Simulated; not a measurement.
# How long does CCSD(T) take for C2H7AlZn?

C2H7AlZn (SMILES [CH3][Zn][CH2][AlH2]) has 11 atoms, and is taken here as neutral and with spin multiplicity 1. A run at the CCSD(T)/def2-TZVPP level (266 basis functions) took 3.8 s, on one NVIDIA H100 GPU and 2 threads of an AMD EPYC 7R13 (Zen 3). Every run below took under a minute.

Neighbour distances: Zn–C 1.94 to 1.95 Å, Al–C 1.92 Å, Al–H 1.59 Å, C–H 1.09 to 1.10 Å. Single points, computed with an electronic-structure code.

| Method | Basis | Energy (hartree) | Correlation energy (hartree) | HOMO–LUMO gap (eV) | Dipole (D) | Wall time | Hardware | Notes |
| --- | --- | --- | --- | --- | --- | --- | --- | --- |
| BLYP-D4 | def2-TZVPP (266 functions) | −2102.32187 | – | 4.07 | – | 3.8 s | 2 threads, AMD EPYC 7R13 (Zen 3) |  |
| revPBE-D4 | def2-TZVPP (266 functions) | −2102.09271 | – | 4.17 | – | 4.5 s | 2 threads, AMD EPYC 7R13 (Zen 3) |  |
| B97M-V | def2-TZVPP (266 functions) | −2101.86438 | – | 4.46 | – | 13 s | 2 threads, AMD EPYC 7R13 (Zen 3) |  |
| r²SCAN-D4 | def2-TZVPP (266 functions) | −2102.17807 | – | 4.64 | 1.46 | 8.6 s | 2 threads, AMD EPYC 7R13 (Zen 3) | also forces |
| HSE06-D4 | def2-TZVPP (266 functions) | −2101.79376 | – | 5.20 | – | 5.5 s | 2 threads, AMD EPYC 7R13 (Zen 3) |  |
| LC-ωPBE | def2-TZVPP (266 functions) | −2101.91009 | – | 10.56 | – | 4.3 s | 2 threads, AMD EPYC 7R13 (Zen 3) |  |
| PBE0-D4 | def2-TZVPP (266 functions) | −2101.80742 | – | 5.95 | – | 6.0 s | 2 threads, AMD EPYC 7R13 (Zen 3) |  |
| B2PLYP | def2-TZVPP (266 functions) | −2101.79219 | – | – | – | 9.5 s | 2 threads, AMD EPYC 7R13 (Zen 3) | 16 frozen orbitals |
| MP2 | def2-QZVPP (494 functions) | −2100.62075 | −1.02598 | – | – | 3.5 s | 1 × NVIDIA H100 + 2 threads, AMD EPYC 7R13 (Zen 3) | 16 frozen orbitals |
| RPA@PBE | def2-TZVPP (266 functions) | −2100.91340 | −1.44053 | – | – | 9.0 s | 2 threads, AMD EPYC 7R13 (Zen 3) | 16 frozen orbitals |
| CCSD(T) | def2-TZVPP (266 functions) | −2100.52871 | −0.98633 | – | – | 3.8 s | 1 × NVIDIA H100 + 2 threads, AMD EPYC 7R13 (Zen 3) | 16 frozen orbitals |

At the same numerical settings on the same kind of machine, PBE0-D4/def2-TZVPP took about 0.46 times as long as B97M-V/def2-TZVPP, and B2PLYP/def2-TZVPP about 0.73 times. A ratio under one can come from fewer iterations or a quieter host. No ratio to B97M-V/def2-TZVPP is drawn for MP2/def2-QZVPP, RPA@PBE/def2-TZVPP or CCSD(T)/def2-TZVPP, because of different hardware or settings or possibly different loads on the hosts.

The CCSD(T)/def2-TZVPP run was launched with `dft run in.yaml --threads 2 --pin off --events-out ev --progress --plain --max-ram 31744MiB --backend cuda --devices 0, --max-vram 18GiB`.

Each time is the wall time of a single run on a host shared with other jobs, which makes it rough. Other jobs may have used the GPU too. The program was a development build of December 2026, and later builds may differ in speed. Unless noted, its times include a search for a lower state from other starts. Results belong to these settings; their convergence is not shown here.
